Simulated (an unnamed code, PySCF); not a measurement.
# The cost of calculations on C4H7N

C4H7N (SMILES CC1CC=N1) has 12 atoms, and is taken here as neutral and with spin multiplicity 1. A run at the CCSD(T)/def2-SVP level (105 basis functions) needed 3.3 s in the unnamed code, on 4 threads of an AMD EPYC 9R14 (Zen 4).

Neighbour distances: C–N 1.29 to 1.50 Å, C–C 1.50 to 1.56 Å, C–H 1.10 to 1.11 Å. Single points, computed with the unnamed code. Each one ran with 4 threads of an AMD EPYC 9R14 (Zen 4).

| Method | Basis | Energy (hartree) | Correlation energy (hartree) | Wall time | Notes |
| --- | --- | --- | --- | --- | --- |
| MP2 | def2-TZVPP (253 functions) | −210.88533 | −0.86835 | 2.5 s | 5 frozen orbitals |
| CCSD(T) | def2-SVP (105 functions) | −210.57181 | −0.78978 | 3.3 s | 5 frozen orbitals |

No ratio is drawn from the two times, since the runs differ in settings.

Another geometry was used too. Neighbour distances: C–N 1.28 to 1.48 Å, C–C 1.49 to 1.55 Å, C–H 1.08 to 1.09 Å. Single point, run with PySCF 2.14.0. Settings: 6-31G* (84 functions), G₀W₀@BP86. Result: HOMO–LUMO gap 11.36 eV.

The GW gap is that between quasiparticle levels.

Neighbour distances: C–N 1.28 to 1.48 Å, C–C 1.49 to 1.55 Å, C–H 1.08 to 1.09 Å. Single point, run with the unnamed code. Settings: def2-SVP (105 functions); no search from other starts. r²SCAN-D4 took 0.66 s on 4 threads of an AMD EPYC 9R14 (Zen 4). Result: energy −211.04637 hartree.

The CCSD(T)/def2-SVP run was launched with `dft run input.yaml --threads 4 --pin off --max-ram 8700MiB --events-out events.jsonl --progress --plain --runs-dir runs`.

Times are wall-clock times, each measured once on a shared host, where other jobs can slow it. The times of the unnamed code are those of a development build of December 2026. Unless noted, its times include a search for a lower state from other starts. Results belong to these settings; their convergence is not shown here.
